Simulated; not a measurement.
# Timings for BNH4OClF: BLYP and PBE0

BNH4OClF has 9 atoms, and is taken here as neutral and with spin multiplicity 1. A geometry optimisation at the PBE0-D4/def2-SVP level (94 basis functions) finished in 1.9 min, on 2 threads of an Intel Xeon Platinum 8259CL (Cascade Lake). Every run below took under five minutes.

Neighbour distances at the start include: B–Cl 1.79 Å, B–O 1.39 Å, B–N 1.39 Å, F–H 0.92 Å. No bond of normal length joins BNH3OCl and HF, which come within 2.20 Å. Geometry optimisation, computed with an electronic-structure code. Settings: def2-SVP (94 functions). PBE0-D4 took 1.9 min on 2 threads of an Intel Xeon Platinum 8259CL (Cascade Lake). Result: energy −716.67602 hartree, dipole 1.26 D.

Neighbour distances at the start include: B–Cl 1.81 Å, B–O 1.37 Å, B–N 1.49 Å, F–H 0.94 Å. No bond of normal length joins BNH3OCl and HF, which come within 2.25 Å. Geometry optimisation, run with an electronic-structure code. Settings: 6-31G* (87 functions). BLYP took 14 s on 2 threads of an Arm Neoverse V1. Result: energy −717.31366 hartree, dipole 3.21 D.

The PBE0-D4/def2-SVP run was launched with `dft run input.yaml --threads 2 --pin off --max-ram 3072MiB --backend cpu --events-out ev --progress --plain --runs-dir out`.

Each time is the wall time of a single run on a shared host, where other jobs can slow it. The program was a development build of December 2026, and later builds may differ in speed. Unless noted, its times include a search for a lower state from other starts. The results hold for the settings shown, and need not be converged.
